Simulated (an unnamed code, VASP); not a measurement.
# Al13Si3C3N13: results and run times by method

The system is a periodic cell of composition Al13Si3C3N13. A run at the r²SCAN level (96 atoms, 1×1×1 shifted k mesh) finished in 3.0 h in VASP, with 1 MPI rank on a virtual AMD Turin.

Cell: 96 atoms, space group Pm, edges of 9.429, 10.850 and 9.946 Å, angles of 90°, 10.60 Å³ per atom. Single points with forces and stress, computed with VASP 6.6.1. Settings: plane waves to 520 eV with PAW (Al, C, N, Si); a 1×1×1 shifted k mesh; no spin polarisation; symmetry off.

| Method | Gap (eV) | Pressure (GPa) | Largest force (eV/Å) | Wall time | Hardware | Notes |
| --- | --- | --- | --- | --- | --- | --- |
| PBEsol | 1.13 | 0.1 | 0.057 | 67 min | 1 MPI rank, AMD EPYC 7R43 (Zen 3) |  |
| r²SCAN | 1.52 | −1.4 | 0.212 | 3.0 h | 1 MPI rank, virtual AMD Turin | also fields on a grid |

No cost ratio is given, since the runs differ in hardware and settings. From PBEsol to r²SCAN the gap goes from 1.13 to 1.52 eV. The time of r²SCAN includes a first step with PBE, which took 55 min. A busy host probably lengthened the run of r²SCAN.

The cell is the same as above. Single point with forces, populations and analysis of states, run with the unnamed code. Settings: plane waves to 500 eV with PAW; a 1×1×1 shifted k mesh; no spin polarisation; symmetry off. r²SCAN result: gap 1.55 eV, largest force 0.199 eV/Å.

Each step of the r²SCAN (VASP) run was launched with `mpirun -np 1 vasp_std > vasp.out`.

Each time is the wall time of a single run on a shared host, where other jobs can slow it. Gaps are read on the k mesh, which can miss the band edges. The results hold for the settings shown, and need not be converged.
